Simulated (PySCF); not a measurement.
How long does B3LYP take for C4H8Si?

C4H8Si (SMILES CC1C=C1[SiH3]) has 13 atoms, and is taken here as neutral and with spin multiplicity 1. An NMR calculation at the B3LYP/pcSseg-2 level (299 basis functions) needed 41 s in PySCF, on 1 thread of an Arm Neoverse V1.

Neighbour distances: Si–C 1.84 Å, C–C 1.31 to 1.52 Å, Si–H 1.49 Å, C–H 1.09 to 1.10 Å. NMR calculations, run with PySCF 2.14.0 (with in-house routines). Settings: pcSseg-2 (299 functions); density fitting. Hardware for each run: 1 thread of an Arm Neoverse V1.

Method   Mean C shielding (ppm)  Mean H shielding (ppm)  HOMO–LUMO gap (eV)  Wall time
BP86     97.9                    27.87                   4.56                54 s
PBE      97.9                    27.81                   4.55                57 s
B3LYP    97.0                    28.06                   6.22                41 s
PBE0     102.3                   27.90                   6.64                40 s
ωB97X-D  102.1                   28.03                   10.27               50 s

At the same numerical settings on the same kind of machine, B3LYP took about 0.72 times as long as PBE. A ratio under one can come from fewer iterations or a quieter host. No ratio to PBE is drawn for PBE0 or ωB97X-D, because of possibly different loads on the hosts.

Times are wall-clock times, each measured once on a host shared with other jobs, which makes it rough. Results belong to these settings; their convergence is not shown here.
